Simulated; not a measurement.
# CdZn3Se4: results and run times by method

The system is a crystal of composition CdZn3Se4. A run at the r²SCAN level (8 atoms, 8×8×8 k mesh) took 96 s, on 1 thread of an Intel Xeon 6975P-C (Granite Rapids). Every run below took under five minutes.

Cell: 8 atoms, space group I-42m, edges of 7.152 Å, angles of 131.7°, 131.7° and 70.7°, 24.96 Å³ per atom. Single points, run with an electronic-structure code. Settings: an 8×8×8 k mesh; no spin polarisation. Each run used 1 thread of an Intel Xeon 6975P-C (Granite Rapids).

| Method | Basis | Gap (eV) | Pressure (GPa) | Largest force (eV/Å) | Wall time | Notes |
| --- | --- | --- | --- | --- | --- | --- |
| PBE | PAW, 420 eV | 0.93 | – | – | 56 s | started from an earlier run; also analysis of states |
| r²SCAN | PAW, 500 eV | 1.46 | −1.9 | 0.029 | 96 s | also forces and stress |

No ratio is drawn from the two times, since the runs differ in settings.

The r²SCAN run was launched with `dft run input.yaml --threads 1 --pin off --max-ram 2560MiB --backend cpu --events-out ev --progress --plain --runs-dir out`.

Each time is the wall time of a single run on a host shared with other jobs, which makes it rough. The times of the program are those of a development build of December 2026. Gaps are read on the k mesh, which can miss the band edges. Results belong to these settings; their convergence is not shown here.
